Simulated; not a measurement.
# C4H9NOS at 3 levels of theory: results, times and hardware

C4H9NOS (SMILES CSCCC(N)=O) has 16 atoms, and is taken here as neutral and with spin multiplicity 1. A run at the CCSD(T)/def2-SVP level (147 basis functions) finished in 33 s, on 4 threads of an Arm Neoverse V1. Every run below took under a minute.

Neighbour distances include: C–S 1.82 to 1.84 Å, C–O 1.22 Å, C–N 1.36 Å, C–C 1.53 to 1.54 Å. Single points, computed with an electronic-structure code. Each run used 4 threads of an Arm Neoverse V1.

| Method | Basis | Energy (hartree) | Correlation energy (hartree) | Wall time | Notes |
| --- | --- | --- | --- | --- | --- |
| MP2 | def2-TZVPP (354 functions) | −684.99512 | −1.29753 | 9.9 s | 11 frozen orbitals |
| CCSD(T) | def2-SVP (147 functions) | −684.37076 | −1.14108 | 33 s | 11 frozen orbitals |

No cost ratio is given, since the runs differ in settings.

Another geometry was used too. Neighbour distances include: C–S 1.81 to 1.82 Å, C–O 1.21 Å, C–N 1.35 Å, C–C 1.52 Å. Single point, computed with an electronic-structure code. Settings: def2-SVP (147 functions); no search from other starts. r²SCAN-D4 took 2.0 s on 4 threads of an Arm Neoverse V1. Result: energy −685.50390 hartree.

The CCSD(T)/def2-SVP run was launched with `dft run input.yaml --threads 4 --pin off --max-ram 7830MiB --events-out events.jsonl --progress --plain --runs-dir runs`.

Each time is the wall time of a single run on a host shared with other jobs, which makes it rough. The program was a development build of December 2026, and later builds may differ in speed. Unless noted, its times include a search for a lower state from other starts. Results belong to these settings; their convergence is not shown here.
